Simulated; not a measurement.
# How long does CCSD(T) take for SiH7O2Cl?

SiH7O2Cl has 11 atoms, and is taken here as neutral and with spin multiplicity 1. A run at the CCSD(T)/def2-TZVPP level (244 basis functions) needed 1.9 min, on 4 threads of an Arm Neoverse V2. Every run below took under five minutes.

Neighbour distances: Si–Cl 2.54 Å, Si–O 1.77 Å, Si–H 1.47 to 1.52 Å, O–H 0.96 to 1.15 Å. No bond of normal length joins SiH5OCl and H2O, which come within 1.25 Å. The geometry comes from a search for a transition state. Single points, run with an electronic-structure code. Each run used 4 threads of an Arm Neoverse V2.

| Method | Basis | Energy (hartree) | Correlation energy (hartree) | HOMO–LUMO gap (eV) | Wall time | Notes |
| --- | --- | --- | --- | --- | --- | --- |
| LDA | def2-TZVPP (244 functions) | −900.70802 | – | – | 1.1 s |  |
| PBE-D4 | def2-TZVPP (244 functions) | −903.97582 | – | – | 1.8 s |  |
| B97M-V | def2-TZVPP (244 functions) | −904.22874 | – | – | 7.5 s |  |
| r²SCAN-D4 | def2-TZVPP (244 functions) | −904.34604 | – | – | 3.8 s |  |
| HF | STO-3G (35 functions) | −891.91140 | – | – | 0.10 s |  |
| B3LYP-D4 | def2-TZVPP (244 functions) | −904.53239 | – | – | 2.2 s |  |
| PBE0-D4 | def2-TZVPP (244 functions) | −904.04286 | – | 7.20 | 2.8 s |  |
| ωB97M-V | def2-TZVPP (244 functions) | −904.36509 | – | – | 7.0 s |  |
| B2PLYP | def2-TZVPP (244 functions) | −904.12026 | – | – | 4.0 s | 12 frozen orbitals |
| MP2 | def2-QZVPP (464 functions) | −903.31131 | −0.94460 | – | 17 s | 12 frozen orbitals |
| RPA@PBE | def2-TZVPP (244 functions) | −903.70005 | −1.42021 | – | 4.2 s | 12 frozen orbitals |
| CCSD(T) | def2-TZVPP (244 functions) | −903.28299 | −0.94581 | – | 1.9 min | 12 frozen orbitals |

On like hardware and at like settings, B2PLYP/def2-TZVPP took about 2.2 times as long as PBE-D4/def2-TZVPP, RPA@PBE/def2-TZVPP about 2.3 times and CCSD(T)/def2-TZVPP about 63 times. No ratio to PBE-D4/def2-TZVPP is drawn for MP2/def2-QZVPP, since the runs differ in settings.

The CCSD(T)/def2-TZVPP run was launched with `dft run in.yaml --threads 4 --pin off --events-out ev --progress --plain --max-ram 9574MiB`.

Each time is the wall time of a single run on a shared host, where other jobs can slow it. The program was a development build of December 2026, and later builds may differ in speed. Unless noted, its times include a search for a lower state from other starts. Results belong to these settings; their convergence is not shown here.
